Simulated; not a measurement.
# What PBE and CCSD(T) cost for Na2Cl

Na2Cl has 3 atoms, and is taken here with a charge of −1 and with spin multiplicity 1. A run at the CCSD(T)/def2-TZVPD level (116 basis functions) took 13 s, on 4 threads of an Arm Neoverse V1, building on an earlier run. Every run below took under a minute.

Neighbour distances: Na–Cl 2.53 Å, Na–Na 3.24 Å. Single points, computed with an electronic-structure code. Settings: def2-TZVPD (116 functions). Each one ran with 4 threads of an Arm Neoverse V1.
- PBE-D4 (no search from other starts; started from an earlier run): 1.0 s; energy −784.49395 hartree, HOMO–LUMO gap 0.51 eV
- r²SCAN-D4 (no search from other starts; started from an earlier run): 2.6 s; energy −784.81783 hartree, HOMO–LUMO gap 0.55 eV
- PBE0-D4: 1.2 s; energy −784.55694 hartree, HOMO–LUMO gap 1.13 eV
- CCSD(T) (7 frozen orbitals; no search from other starts; started from an earlier run): 13 s; energy −783.91813 hartree, correlation energy −0.60293 hartree

No ratio to PBE-D4 is drawn for r²SCAN-D4, PBE0-D4 or CCSD(T), because of different settings or a start from an earlier run. The highest filled level lies above zero in at least one run, where the extra charge is then held only by the finite basis.

The CCSD(T) run was launched with `dft run in.yaml --threads 4 --pin off --events-out ev --progress --plain --max-ram 3916MiB`.

Times are wall-clock times, each measured once on a shared host, where other jobs can slow it. The times of the program are those of a development build of December 2026. Unless noted, its times include a search for a lower state from other starts. Results belong to these settings; their convergence is not shown here.
